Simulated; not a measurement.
# CH5AlGe at 6 levels of theory: results, times and hardware

CH5AlGe has 8 atoms, and is taken here as neutral and with spin multiplicity 1. A run at the CCSD(T)/def2-TZVPP level (191 basis functions) took 49 s, on 2 threads of an Intel Xeon Platinum 8259CL (Cascade Lake). Every run below took under a minute.

Neighbour distances include: Al–Ge 2.45 Å, Ge–C 2.08 Å, Al–C 1.91 Å, Ge–H 1.76 Å. Single points, run with an electronic-structure code. Settings: def2-TZVPP (191 functions). Each one ran with 2 threads of an Intel Xeon Platinum 8259CL (Cascade Lake).

| Method | Energy (hartree) | Correlation energy (hartree) | HOMO–LUMO gap (eV) | Wall time | Notes |
| --- | --- | --- | --- | --- | --- |
| PBE-D4 | −2360.02722 | – | – | 2.7 s |  |
| r²SCAN-D4 | −2360.47175 | – | – | 5.5 s |  |
| B3LYP-D4 | −2360.61678 | – | – | 4.4 s |  |
| PBE0-D4 | −2360.10923 | – | 4.89 | 4.2 s |  |
| ωB97M-V | −2360.36814 | – | – | 11 s |  |
| CCSD(T) | −2358.60224 | −0.56579 | – | 49 s | 15 frozen orbitals |

On like hardware and at like settings, r²SCAN-D4 took about 2.1 times as long as PBE-D4, ωB97M-V about 4.1 times and CCSD(T) about 18 times.

The CCSD(T) run was launched with `dft run in.yaml --threads 2 --pin off --events-out ev --progress --plain --max-ram 4352MiB`.

Each time is the wall time of a single run on a host shared with other jobs, which makes it rough. The program was a development build of December 2026, and later builds may differ in speed. Unless noted, its times include a search for a lower state from other starts. The results hold for the settings shown, and need not be converged.
